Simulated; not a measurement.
# Si24O46: results and run times by method

The system is a supercell of composition Si24O46 with a charge of +3 per cell. A run at the r²SCAN level (70 atoms, 1×1×1 k mesh) finished in 17 s, on 8 threads of an Intel Xeon Platinum 8488C (Sapphire Rapids). Every run below took under a minute.

Cell: 70 atoms, edges of 10.042, 10.042 and 11.019 Å, angles of 90°, 90° and 120°, 13.75 Å³ per atom. Single points with forces, run with an electronic-structure code. Settings: a 1×1×1 k mesh; spin-polarised; total moment held. Each one ran with 8 threads of an Intel Xeon Platinum 8488C (Sapphire Rapids).
- PBE (plane waves to 420 eV with PAW (an earlier set); started from an earlier run): 2.7 s; gap 0.03 eV, largest force 0.021 eV/Å, net moment 1.00 μB
- r²SCAN (plane waves to 500 eV with PAW (an earlier set)): 17 s; gap 0.04 eV, largest force 0.486 eV/Å, net moment 1.00 μB

No ratio is drawn from the two times, since the runs differ in settings.

The r²SCAN run was launched with `dft run input.yaml --threads 8 --pin off --max-ram 19783MiB --backend cpu --events-out ev --progress --plain --runs-dir out`.

Each time is the wall time of a single run on a shared host, where other jobs can slow it. The program was a development build of December 2026, and later builds may differ in speed. With spin, its times can include a search for a lower state. Gaps lie between the cell's highest filled and lowest empty level on the k mesh. The 1×1×1 mesh is coarse, and a denser one would cost more. Results belong to these settings; their convergence is not shown here.
